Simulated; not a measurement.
# CHOSSn at 4 levels of theory: results, times and hardware

CHOSSn (SMILES C1=[S]=[Sn][O]1) has 5 atoms, and is taken here as neutral and with spin multiplicity 2. A run at the CCSD(T)/def2-SVP level (77 basis functions) took 57 s, on 1 thread of an AMD EPYC (Zen 3).

Neighbour distances include: Sn–S 2.68 Å, Sn–O 2.28 Å, C–S 1.71 Å, C–O 1.26 Å. Single points, computed with an electronic-structure code. Settings: unrestricted; core potential. Each one ran with 1 thread of an AMD EPYC (Zen 3).

| Method | Basis | Energy (hartree) | Correlation energy (hartree) | Dipole (D) | Wall time | Notes |
| --- | --- | --- | --- | --- | --- | --- |
| PBE0 | def2-TZVPD (188 functions) | −726.25257 | – | 0.69 | 49 s | also forces |
| MP2 | def2-TZVPP (168 functions) | −725.13007 | −0.84734 | – | 55 s | 11 frozen orbitals |
| CCSD(T) | def2-SVP (77 functions) | −724.56483 | −0.56373 | – | 57 s | 11 frozen orbitals |

No ratio to PBE0/def2-TZVPD is drawn for MP2/def2-TZVPP or CCSD(T)/def2-SVP, since the runs differ in settings.

Another geometry was used too. Neighbour distances include: Sn–S 2.52 Å, Sn–O 2.23 Å, C–S 1.70 Å, C–O 1.27 Å. Single point, computed with an electronic-structure code. Settings: def2-SVP (77 functions); unrestricted; no search from other starts; core potential. r²SCAN-D4 took 11 s on 1 thread of an AMD EPYC (Zen 3). Result: energy −726.23046 hartree.

The CCSD(T)/def2-SVP run was launched with `dft run input.yaml --threads 1 --pin off --max-ram 2610MiB --events-out events.jsonl --progress --plain --runs-dir runs`.

Each time is the wall time of a single run on a host shared with other jobs, which makes it rough. The program was a development build of December 2026, and later builds may differ in speed. Unless noted, its times include a search for a lower state from other starts. The results hold for the settings shown, and need not be converged.
